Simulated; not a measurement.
# The cost of calculations on Al2Si5

Al2Si5 has 7 atoms, and is taken here as neutral and with spin multiplicity 1. A run at the CCSD(T)/def2-TZVPP level (294 basis functions) finished in 10 min, on 4 threads of an Arm Neoverse V2, building on an earlier run.

Neighbour distances: Si–Si 2.30 to 2.72 Å, Al–Si 2.39 to 2.63 Å. Single points, run with an electronic-structure code. Settings: no search from other starts. Each one ran with 4 threads of an Arm Neoverse V2.

| Method | Basis | Energy (hartree) | Correlation energy (hartree) | HOMO–LUMO gap (eV) | Wall time | Notes |
| --- | --- | --- | --- | --- | --- | --- |
| LDA | def2-TZVP (259 functions) | −1924.55622 | – | 0.41 | 2.3 s | started from an earlier run |
| BLYP-D4 | def2-TZVP (259 functions) | −1932.37047 | – | 0.43 | 4.5 s | started from an earlier run |
| r²SCAN-D4 | def2-TZVP (259 functions) | −1932.16818 | – | 0.58 | 11 s | started from an earlier run |
| HF | STO-3G (63 functions) | −1905.74161 | – | 6.41 | 0.35 s |  |
| PBE0-D4 | def2-TZVP (259 functions) | −1931.53687 | – | 1.72 | 8.0 s | started from an earlier run |
| MP2 | def2-TZVP (259 functions) | −1929.15065 | −0.76083 | – | 9.0 s | 35 frozen orbitals; started from an earlier run |
| RPA@PBE | def2-TZVP (259 functions) | −1929.51280 | −1.20415 | – | 9.5 s | 35 frozen orbitals; started from an earlier run |
| CCSD(T) | def2-TZVPP (294 functions) | −1929.22359 | −0.83339 | – | 10 min | 35 frozen orbitals; started from an earlier run |

No ratio to LDA/def2-TZVP is drawn for the higher levels, because of different settings or a start from an earlier run.

The CCSD(T)/def2-TZVPP run was launched with `dft run in.yaml --threads 4 --pin off --events-out ev --progress --plain --max-ram 4787MiB`.

Each time is the wall time of a single run on a host shared with other jobs, which makes it rough. The program was a development build of December 2026, and later builds may differ in speed. Results belong to these settings; their convergence is not shown here.
